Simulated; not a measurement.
# What HF and r²SCAN cost for Si2NH5Br

Si2NH5Br (SMILES [SiH][NH2+][SiH2]Br) has 9 atoms, and is taken here with a charge of +1 and with spin multiplicity 1. A run at the r²SCAN-D4/def2-SVP level (107 basis functions) finished in 1.0 s, on 2 threads of an Intel Xeon 6975P-C (Granite Rapids). Every run below took under ten seconds.

Neighbour distances: Si–Br 2.19 Å, Si–N 1.87 to 1.94 Å, Si–H 1.45 to 1.48 Å, N–H 1.02 Å. Single points, run with an electronic-structure code. Hardware for each run: 2 threads of an Intel Xeon 6975P-C (Granite Rapids).
- r²SCAN-D4 (def2-SVP, 107 functions; no search from other starts): 1.0 s; energy −3210.02434 hartree, HOMO–LUMO gap 2.46 eV
- HF (STO-3G, 46 functions): 0.16 s; energy −3172.42704 hartree

No cost ratio is given, since the runs differ in settings.

The r²SCAN-D4/def2-SVP run was launched with `dft run input.yaml --threads 2 --pin off --max-ram 4350MiB --events-out events.jsonl --progress --plain --runs-dir runs`.

Times are wall-clock times, each measured once on a shared host, where other jobs can slow it. The times of the program are those of a development build of December 2026. Unless noted, its times include a search for a lower state from other starts. Results belong to these settings; their convergence is not shown here.
